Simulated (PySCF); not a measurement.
C5H13FSi at 2 levels of theory: results, times and hardware

C5H13FSi (SMILES FCCCCC[SiH3]) has 20 atoms, and is taken here as neutral and with spin multiplicity 1. An NMR calculation at the PBE0/pcSseg-1 level (191 basis functions) needed 26 s in PySCF, on 1 thread of an Arm Neoverse V1.

Neighbour distances include: Si–C 1.90 Å, C–F 1.38 Å, C–C 1.52 to 1.53 Å, Si–H 1.46 Å. NMR calculation, computed with PySCF 2.14.0 (with in-house routines). Settings: pcSseg-1 (191 functions); density fitting. PBE0 took 26 s on 1 thread of an Arm Neoverse V1. Result: mean C shielding 146.6 ppm, mean H shielding 29.34 ppm, HOMO–LUMO gap 9.24 eV.

The geometry is the same as above. Single point, computed with PySCF 2.14.0 (with in-house routines). Settings: def2-SVP (167 functions); density fitting; continuum solvent, tetrahydrofuran. BP86 took 10 s on 1 thread of an Arm Neoverse V1. Result: energy −587.38645 hartree, HOMO–LUMO gap 7.28 eV, dipole 1.65 D.

Each time is the wall time of a single run on a host shared with other jobs, which makes it rough. Results belong to these settings; their convergence is not shown here.
